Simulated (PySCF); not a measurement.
# The cost of calculations on C2H5FInN

C2H5FInN has 10 atoms, and is taken here as neutral and with spin multiplicity 1. A run at the MP2/def2-SVP level (107 basis functions) took 44 s in PySCF, on 1 thread of an Intel Xeon at 2.7 GHz. Every run below took under five minutes.

Neighbour distances include: C–F 1.35 Å, C–N 1.26 Å, C–C 1.48 Å, N–H 1.01 Å. No bond of normal length joins C2H4FN, In and H, which come within 2.21 Å. Single points with forces, computed with PySCF 2.14.0. Hardware for each run: 1 thread of an Intel Xeon at 2.7 GHz.
- PBE (def2-SVP, 107 functions; core potential): 68 s; energy −423.47801 hartree, HOMO–LUMO gap 2.35 eV, dipole 3.02 D
- HF (def2-SVP, 107 functions; core potential): 16 s; energy −421.52310 hartree, HOMO–LUMO gap 8.53 eV, dipole 3.69 D
- B3LYP (STO-3G, 52 functions): 36 s; energy −5915.38022 hartree, HOMO–LUMO gap 3.17 eV, dipole 3.04 D
- PBE0 (def2-SVP, 107 functions; core potential): 56 s; energy −423.48367 hartree, HOMO–LUMO gap 4.02 eV, dipole 3.13 D
- MP2 (def2-SVP, 107 functions; 8 frozen orbitals; core potential): 44 s; energy −422.22515 hartree, correlation energy −0.70205 hartree

On like hardware and at like settings, PBE0/def2-SVP took about 0.82 times as long as PBE/def2-SVP, and MP2/def2-SVP about 0.64 times. A ratio under one can come from fewer iterations or a quieter host. No ratio to PBE/def2-SVP is drawn for B3LYP/STO-3G, since the runs differ in settings.

The MP2/def2-SVP run was launched with `OMP_NUM_THREADS=1 python calc.py`.

Times are wall-clock times, each measured once on a shared host, where other jobs can slow it. Results belong to these settings; their convergence is not shown here.
